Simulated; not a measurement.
# Timings for KLaF4: PBE, HSE06 and more

The system is a crystal of composition KLaF4. A run at the HSE06 level (6 atoms, 4×4×2 k mesh) took 38 s, on 4 threads of an Arm Neoverse V1. Every run below took under a minute.

Cell: 6 atoms, space group P4/mmm, edges of 4.082, 4.082 and 6.165 Å, angles of 90°, 17.12 Å³ per atom. Single points with forces, stress and bands on a path, run with an electronic-structure code. Settings: no spin polarisation. Each run used 4 threads of an Arm Neoverse V1.

| Method | Basis | k mesh | Gap (eV) | Pressure (GPa) | Largest force (eV/Å) | Wall time | Notes |
| --- | --- | --- | --- | --- | --- | --- | --- |
| PBE | PAW, 420 eV | 6×6×4 | 6.34 | 1.9 | 0.019 | 3.7 s | also fields on a grid |
| r²SCAN | PAW, 500 eV | 6×6×4 | 7.16 | 0.0 | 0.000 | 5.1 s |  |
| HSE06 | PAW, 420 eV | 4×4×2 | 9.00 | 0.4 | 0.088 | 38 s | also fields on a grid |
| PBE0 | PAW, 420 eV | 4×4×2 | 9.78 | 0.4 | 0.085 | 38 s | also fields on a grid |

No ratio to PBE is drawn for r²SCAN, HSE06 or PBE0, since the runs differ in settings.

Starting cell: 6 atoms, space group P4/mmm, edges of 4.114, 4.114 and 6.283 Å, angles of 90°, 17.72 Å³ per atom. Relaxations of cell and atoms, run with an electronic-structure code. Settings: a 6×6×4 k mesh; no spin polarisation. Each run used 4 threads of an Arm Neoverse V1.

| Method | Basis | Relaxed volume (Å³/atom) | Gap (eV) | Wall time | Notes |
| --- | --- | --- | --- | --- | --- |
| PBEsol | PAW, 420 eV | 16.86 | 6.48 | 13 s |  |
| r²SCAN | PAW, 500 eV | 17.12 | 7.16 | 23 s | also fields on a grid |

No ratio is drawn from the two times, since the runs differ in settings.

The HSE06 run was launched with `dft run input.yaml --threads 4 --pin off --max-ram 5529MiB --backend cpu --events-out ev --progress --plain --runs-dir out`.

Times are wall-clock times, each measured once on a shared host, where other jobs can slow it. The times of the program are those of a development build of December 2026. Gaps are read on the k mesh, which can miss the band edges. Results belong to these settings; their convergence is not shown here.
